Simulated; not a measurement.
The cost of calculations on IrPt2

The system is a crystal of composition IrPt2. A run at the r²SCAN level (6 atoms, 12×12×4 k mesh) took 33 s, on 1 thread of an Intel Xeon Platinum 8488C (Sapphire Rapids).

Cell: 6 atoms, space group P-3m1, edges of 2.779, 2.779 and 13.686 Å, angles of 90°, 90° and 120°, 15.26 Å³ per atom. Single points with forces and stress, computed with an electronic-structure code. Settings: a 12×12×4 k mesh; no spin polarisation. Each one ran with 1 thread of an Intel Xeon Platinum 8488C (Sapphire Rapids).

Method  Basis        Gap (eV)  Pressure (GPa)  Largest force (eV/Å)  Wall time  Notes
PBE     PAW, 420 eV  none      0.0             0.005                 93 s       also bands on a path, DOS, Bader charges, populations and fields on a grid
r²SCAN  PAW, 500 eV  none      −6.3            0.104                 33 s

No cost ratio is given, since the runs differ in settings.

The r²SCAN run was launched with:
    dft run input.yaml --threads 1 --pin off --max-ram 2560MiB --backend cpu --events-out ev --progress --plain --runs-dir out

Times are wall-clock times, each measured once on a shared host, where other jobs can slow it. The program was a development build of December 2026, and later builds may differ in speed. The results hold for the settings shown, and need not be converged.
